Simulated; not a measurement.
# The cost of calculations on La15CoO24

The system is a supercell of composition La15CoO24 with a charge of −1 per cell. A run at the r²SCAN level (40 atoms, 1×1×1 shifted k mesh) needed 48 s, on 8 threads of an Arm Neoverse V2. Every run below took under a minute.

Cell: 40 atoms, edges of 7.881, 7.881 and 12.376 Å, angles of 90°, 90° and 120°, 16.64 Å³ per atom. Single points with forces, run with an electronic-structure code. Settings: a 1×1×1 shifted k mesh; spin-polarised; total moment held. Each one ran with 8 threads of an Arm Neoverse V2.

| Method | Basis | Gap (eV) | Largest force (eV/Å) | Net moment (μB) | Wall time |
| --- | --- | --- | --- | --- | --- |
| LDA | PAW (an earlier set), 420 eV | 0.14 | 0.485 | 1.00 | 21 s |
| PBE | PAW (an earlier set), 550 eV | 0.63 | 0.013 | 1.00 | 31 s |
| r²SCAN | PAW (an earlier set), 500 eV | 1.78 | – | 1.00 | 48 s |

No ratio to PBE is drawn for r²SCAN, since the runs differ in settings.

The r²SCAN run was launched with `dft run input.yaml --threads 8 --pin off --max-ram 19783MiB --backend cpu --events-out ev --progress --plain --runs-dir out`.

Each time is the wall time of a single run on a shared host, where other jobs can slow it. The program was a development build of December 2026, and later builds may differ in speed. With spin, its times can include a search for a lower state. Gaps lie between the cell's highest filled and lowest empty level on the k mesh. The 1×1×1 mesh is coarse, and a denser one would cost more. Some runs may not have reached the lowest state. The results hold for the settings shown, and need not be converged.
